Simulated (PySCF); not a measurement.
What PBE and CCSD(T) cost for HfNH2I3

HfNH2I3 has 7 atoms, and is taken here as neutral and with spin multiplicity 1. A run at the CCSD(T)/def2-SVP level (134 basis functions) finished in 5.7 min in PySCF, on 2 threads of an Intel Xeon 6975P-C (Granite Rapids). Every run below took under ten minutes.

Neighbour distances: Hf–I 2.70 to 2.71 Å, Hf–N 1.99 Å, N–H 1.01 Å. Single points, computed with PySCF 2.14.0. Settings: density fitting; core potential. Hardware for each run: 2 threads of an Intel Xeon 6975P-C (Granite Rapids).

Method     Basis                       Energy (hartree)  Correlation energy (hartree)  HOMO–LUMO gap (eV)  Dipole (D)  Wall time  Notes
PBE-D4     def2-TZVPP (265 functions)  −997.31841        –                             3.59                2.50        44 s
SVWN5      def2-TZVPP (265 functions)  −995.61525        –                             3.53                2.55        34 s
r²SCAN-D4  def2-TZVPP (265 functions)  −997.74187        –                             4.06                2.57        62 s
B3LYP-D4   def2-TZVPP (265 functions)  −997.70983        –                             5.07                2.53        24 s
PBE0-D4    def2-TZVPP (265 functions)  −997.36630        –                             5.49                2.55        23 s
ωB97M-V    def2-TZVPP (265 functions)  −997.24019        –                             9.45                2.63        96 s
B2PLYP     def2-TZVPP (265 functions)  −996.75052        –                             –                   –           23 s       13 frozen orbitals
MP2        def2-TZVPP (265 functions)  −995.40943        −2.02787                      –                   –           9.3 s      13 frozen orbitals
CCSD(T)    def2-SVP (134 functions)    −994.05914        −0.79716                      –                   –           5.7 min    13 frozen orbitals

On like hardware and at like settings, ωB97M-V/def2-TZVPP took about 2.2 times as long as PBE-D4/def2-TZVPP, B2PLYP/def2-TZVPP about 0.53 times and MP2/def2-TZVPP about 0.21 times. A ratio under one can come from fewer iterations or a quieter host. No ratio to PBE-D4/def2-TZVPP is drawn for CCSD(T)/def2-SVP, since the runs differ in settings.

The CCSD(T)/def2-SVP run was launched with:
    python input.py

Each time is the wall time of a single run on a host shared with other jobs, which makes it rough. The results hold for the settings shown, and need not be converged.
